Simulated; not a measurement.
# The cost of calculations on CH4BClS

CH4BClS has 8 atoms, and is taken here with a charge of +1 and with spin multiplicity 2. A run at the CCSD(T)/cc-pVDZ level (84 basis functions) took 66 s, on 1 thread of an Arm Neoverse V1. Every run below took under five minutes.

Neighbour distances include: C–S 1.81 Å, B–Cl 1.75 Å, B–S 1.77 Å, C–H 1.09 Å. Single points, run with an electronic-structure code. Settings: cc-pVDZ (84 functions); unrestricted. Each one ran with 1 thread of an Arm Neoverse V1.

| Method | Energy (hartree) | Correlation energy (hartree) | Wall time | Notes |
| --- | --- | --- | --- | --- |
| PBE | −923.00624 | – | 15 s |  |
| revPBE | −923.29366 | – | 15 s |  |
| r²SCAN | −923.36480 | – | 38 s |  |
| HF | −921.65436 | – | 6.3 s |  |
| B3LYP | −923.49844 | – | 21 s |  |
| PBE0 | −923.08875 | – | 20 s |  |
| ωB97M-V | −923.37280 | – | 2.8 min |  |
| MP2 | −922.12042 | −0.46605 | 6.3 s | 12 frozen orbitals |
| CCSD(T) | −922.19173 | −0.53737 | 66 s | 12 frozen orbitals |

No ratio to PBE is drawn for the higher levels, because of different settings or searches for a lower state. MP2 gives 87 % of the correlation energy of CCSD(T).

The CCSD(T) run was launched with `dft run input.yaml --threads 1 --pin off --max-ram 2610MiB --events-out events.jsonl --progress --plain --runs-dir runs`.

Each time is the wall time of a single run on a host shared with other jobs, which makes it rough. The times of the program are those of a development build of December 2026. Unless noted, its times include a search for a lower state from other starts. Results belong to these settings; their convergence is not shown here.
